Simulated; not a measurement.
What PBE and HSE06 cost for RuSi47O96

The system is a supercell of composition RuSi47O96 with a charge of −1 per cell. A run at the HSE06 level (144 atoms, 1×1×1 k mesh) took 99 s, on one NVIDIA H100 GPU and 4 threads of an AMD EPYC 7R13 (Zen 3), building on an earlier run. Every run below took under five minutes.

Cell: 144 atoms, edges of 11.362, 14.372 and 14.189 Å, angles of 90°, 90° and 108.4°, 15.27 Å³ per atom. Single points with forces, run with an electronic-structure code. Settings: spin-polarised; total moment held. Hardware for each run: one NVIDIA H100 GPU and 4 threads of an AMD EPYC 7R13 (Zen 3).

Method  Basis                         k mesh         Gap (eV)  Largest force (eV/Å)  Net moment (μB)  Wall time  Notes
PBE     PAW (an earlier set), 420 eV  2×2×2 shifted  1.24      0.018                 3.00             53 s       started from an earlier run; also populations, field gradients and analysis of states
r²SCAN  PAW (an earlier set), 500 eV  1×1×1          1.88      0.468                 3.00             9.9 s
HSE06   PAW (an earlier set), 420 eV  1×1×1          3.29      0.655                 3.00             99 s       started from an earlier run; also populations, field gradients and analysis of states

No ratio to PBE is drawn for r²SCAN or HSE06, since the runs differ in settings.

Each time is the wall time of a single run on a host shared with other jobs, which makes it rough. Other jobs may have used the GPU too. The program was a development build of December 2026, and later builds may differ in speed. With spin, its times can include a search for a lower state. Gaps lie between the cell's highest filled and lowest empty level on the k mesh. The results hold for the settings shown, and need not be converged.
